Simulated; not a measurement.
# How long does HSE06 take for AgInO2?

The system is a crystal of composition AgInO2. A run at the HSE06 level (4 atoms, 6×6×4 k mesh) needed 33 s, on 2 threads of an Arm Neoverse V2.

Cell: 4 atoms, space group P4/mmm, edges of 3.372, 3.372 and 4.558 Å, angles of 90°, 12.96 Å³ per atom. Single points with forces and stress, computed with an electronic-structure code. Settings: no spin polarisation.
- PBE (plane waves to 420 eV with PAW; 8×8×6 mesh; also bands on a path and fields on a grid): 3.4 s on 2 threads of an Arm Neoverse V2; no gap, pressure 5.7 GPa
- r²SCAN (plane waves to 500 eV with PAW; 6×6×4 mesh): 2.0 s on 4 threads of an AMD EPYC 7R43 (Zen 3); no gap, pressure 0.0 GPa
- HSE06 (plane waves to 420 eV with PAW; 6×6×4 mesh): 33 s on 2 threads of an Arm Neoverse V2; no gap, pressure −0.5 GPa

No ratio to PBE is drawn for r²SCAN or HSE06, since the runs differ in hardware or settings.

Starting cell: 4 atoms, space group P4/mmm, edges of 3.439, 3.439 and 4.576 Å, angles of 90°, 13.53 Å³ per atom. Relaxation of cell and atoms, run with an electronic-structure code. Settings: plane waves to 500 eV with PAW; a 6×6×6 k mesh; no spin polarisation. r²SCAN took 22 s on 2 threads of an Arm Neoverse V2. Result: relaxed volume 12.96 Å³/atom, no gap.

The HSE06 run was launched with `dft run input.yaml --threads 2 --pin off --max-ram 2211MiB --backend cpu --events-out ev --progress --plain --runs-dir out`.

Each time is the wall time of a single run on a shared host, where other jobs can slow it. The times of the program are those of a development build of December 2026. The results hold for the settings shown, and need not be converged.
